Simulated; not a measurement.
# The cost of calculations on C2H7AlGe

C2H7AlGe (SMILES [CH3][GeH]1[CH2][AlH]1) has 11 atoms, and is taken here as neutral and with spin multiplicity 3, which need not be its ground state. A run at the ωB97M-V/def2-mTZVP level (117 basis functions) took 9.5 s, on 4 threads of an Intel Xeon Platinum 8375C (Ice Lake). Every run below took under ten seconds.

Neighbour distances include: Al–Ge 2.37 Å, Ge–C 1.96 to 2.04 Å, Al–C 1.94 Å, Ge–H 1.54 Å. Single point with forces, run with an electronic-structure code. Settings: def2-mTZVP (117 functions); unrestricted; density fitting. ωB97M-V took 9.5 s on 4 threads of an Intel Xeon Platinum 8375C (Ice Lake). Result: energy −2399.54072 hartree, dipole 2.68 D.

Another geometry was used too. Neighbour distances include: Al–Ge 2.18 Å, Ge–C 1.80 to 1.88 Å, Al–C 1.78 Å, Ge–H 1.42 Å. The geometry need not be a minimum. Single point, computed with an electronic-structure code. Settings: STO-3G (44 functions); unrestricted. MP2 (16 frozen orbitals) took 0.35 s on 4 threads of an Intel Xeon Platinum 8375C (Ice Lake). Result: energy −2369.55649 hartree, correlation energy −0.14888 hartree.

The ωB97M-V/def2-mTZVP run was launched with `dft run in.yaml --threads 4 --pin off --events-out ev --progress --plain --max-ram 10444MiB`.

Times are wall-clock times, each measured once on a shared host, where other jobs can slow it. The times of the program are those of a development build of December 2026. Unless noted, its times include a search for a lower state from other starts. Results belong to these settings; their convergence is not shown here.
